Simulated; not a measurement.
The cost of calculations on Ca3Ir4Si4

The system is a crystal of composition Ca3Ir4Si4. A run at the r²SCAN level (11 atoms, 4×4×4 k mesh) needed 17 s, on 1 thread of an Arm Neoverse V2.

Cell: 11 atoms, space group I-43m, edges of 6.423 Å, angles of 109.5°, 18.55 Å³ per atom. Single points with forces and stress, computed with an electronic-structure code. Settings: a 4×4×4 k mesh; no spin polarisation.

Method  Basis        Gap (eV)  Pressure (GPa)  Largest force (eV/Å)  Wall time  Hardware
PBEsol  PAW, 420 eV  none      −1.2            0.098                 5.1 s      2 threads, Intel Xeon Platinum 8375C (Ice Lake)
r²SCAN  PAW, 500 eV  none      0.3             0.106                 17 s       1 thread, Arm Neoverse V2

No cost ratio is given, since the runs differ in hardware and settings.

The starting cell is the same as above. Relaxation of cell and atoms, computed with an electronic-structure code. Settings: plane waves to 500 eV with PAW; an 8×8×8 k mesh; no spin polarisation. r²SCAN took 4.1 min on 1 thread of an Arm Neoverse V2. Result: relaxed volume 18.58 Å³/atom, no gap.

The r²SCAN (single point) run was launched with:
    dft run input.yaml --threads 1 --pin off --max-ram 2560MiB --backend cpu --events-out ev --progress --plain --runs-dir out

Times are wall-clock times, each measured once on a shared host, where other jobs can slow it. The times of the program are those of a development build of December 2026. The results hold for the settings shown, and need not be converged.
